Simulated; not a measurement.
# What PBE and HSE06 cost for CuAlS2

The system is a crystal of composition CuAlS2. A run at the HSE06 level (4 atoms, 6×6×6 k mesh) needed 3.8 min, on 4 threads of an Arm Neoverse N1.

Cell: 4 atoms, space group R-3m, edges of 6.525 Å, angles of 32.7°, 18.04 Å³ per atom. Single points with forces, stress and bands on a path, computed with an electronic-structure code. Settings: no spin polarisation. Each run used 4 threads of an Arm Neoverse N1.

| Method | Basis | k mesh | Gap (eV) | Pressure (GPa) | Largest force (eV/Å) | Wall time |
| --- | --- | --- | --- | --- | --- | --- |
| PBE | PAW, 420 eV | 8×8×8 | 0.22 | −9.6 | 0.097 | 3.4 s |
| r²SCAN | PAW, 500 eV | 8×8×8 | 0.40 | −11.5 | 0.001 | 9.0 s |
| HSE06 | PAW, 420 eV | 6×6×6 | 1.20 | −11.0 | 0.311 | 3.8 min |

No ratio to PBE is drawn for r²SCAN or HSE06, since the runs differ in settings.

The HSE06 run was launched with `dft run input.yaml --threads 4 --pin off --max-ram 3686MiB --backend cpu --events-out ev --progress --plain --runs-dir out`.

Each time is the wall time of a single run on a host shared with other jobs, which makes it rough. The times of the program are those of a development build of December 2026. Gaps are read on the k mesh, which can miss the band edges. The results hold for the settings shown, and need not be converged.
